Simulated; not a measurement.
# The cost of calculations on Si2PH4

Si2PH4 (SMILES [SiH2]1[SiH2][P]1) has 7 atoms, and is taken here as neutral and with spin multiplicity 2. A run at the CCSD(T)/def2-SVP level (74 basis functions) took 3.3 s, on 1 thread of an Intel Xeon 6975P-C (Granite Rapids).

Neighbour distances: Si–P 2.30 Å, Si–Si 2.27 Å, Si–H 1.49 Å. Single points, run with an electronic-structure code. Settings: unrestricted. Each run used 1 thread of an Intel Xeon 6975P-C (Granite Rapids).

| Method | Basis | Energy (hartree) | Correlation energy (hartree) | Dipole (D) | Wall time | Notes |
| --- | --- | --- | --- | --- | --- | --- |
| PBE0 | def2-TZVPD (165 functions) | −922.34818 | – | 0.98 | 7.2 s | also forces |
| MP2 | def2-TZVPP (182 functions) | −921.28610 | −0.36458 | – | 6.9 s | 15 frozen orbitals |
| CCSD(T) | def2-SVP (74 functions) | −920.94968 | −0.35150 | – | 3.3 s | 15 frozen orbitals |

No ratio to PBE0/def2-TZVPD is drawn for MP2/def2-TZVPP or CCSD(T)/def2-SVP, since the runs differ in settings.

Another geometry was used too. Neighbour distances: Si–P 2.17 Å, Si–Si 2.47 Å, Si–H 1.46 Å. Single point, computed with an electronic-structure code. Settings: def2-SVP (74 functions); unrestricted; no search from other starts. r²SCAN-D4 took 2.4 s on 1 thread of an Intel Xeon 6975P-C (Granite Rapids). Result: energy −922.30496 hartree.

The CCSD(T)/def2-SVP run was launched with `dft run input.yaml --threads 1 --pin off --max-ram 2610MiB --events-out events.jsonl --progress --plain --runs-dir runs`.

Times are wall-clock times, each measured once on a host shared with other jobs, which makes it rough. The program was a development build of December 2026, and later builds may differ in speed. Unless noted, its times include a search for a lower state from other starts. Results belong to these settings; their convergence is not shown here.
